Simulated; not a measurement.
How long does HSE06 take for Mg31SbS32?

The system is a supercell of composition Mg31SbS32. A run at the HSE06 level (64 atoms, 1×1×1 shifted k mesh) needed 27 s, on one NVIDIA GB200 GPU and 8 threads of an Arm Neoverse V2.

Cell: 64 atoms, edges of 10.364 Å, angles of 90°, 17.39 Å³ per atom. Single points with forces, populations and analysis of states, run with an electronic-structure code. Settings: a 1×1×1 shifted k mesh; spin-polarised; symmetry off. Each one ran with one NVIDIA GB200 GPU and 8 threads of an Arm Neoverse V2.

Method  Basis        Gap (eV)  Largest force (eV/Å)  Net moment (μB)  Wall time
r²SCAN  PAW, 500 eV  0.69      0.350                 1.00             5.5 s
HSE06   PAW, 420 eV  –         0.364                 –                27 s

No ratio is drawn from the two times, since the runs differ in settings. At one k point in this cell, the results of HSE06 may be off.

The HSE06 run was launched with:
    dft run in.yaml --threads 8 --pin off --max-ram 118750MiB --runs-dir r --events-out ev --progress --plain --backend cuda --devices 0, --max-vram 170GiB

Times are wall-clock times, each measured once on a shared host, where other jobs can slow it. Other jobs may have used the GPU too. The times of the program are those of a development build of December 2026. With spin, its times can include a search for a lower state. Gaps lie between the cell's highest filled and lowest empty level on the k mesh. Results belong to these settings; their convergence is not shown here.
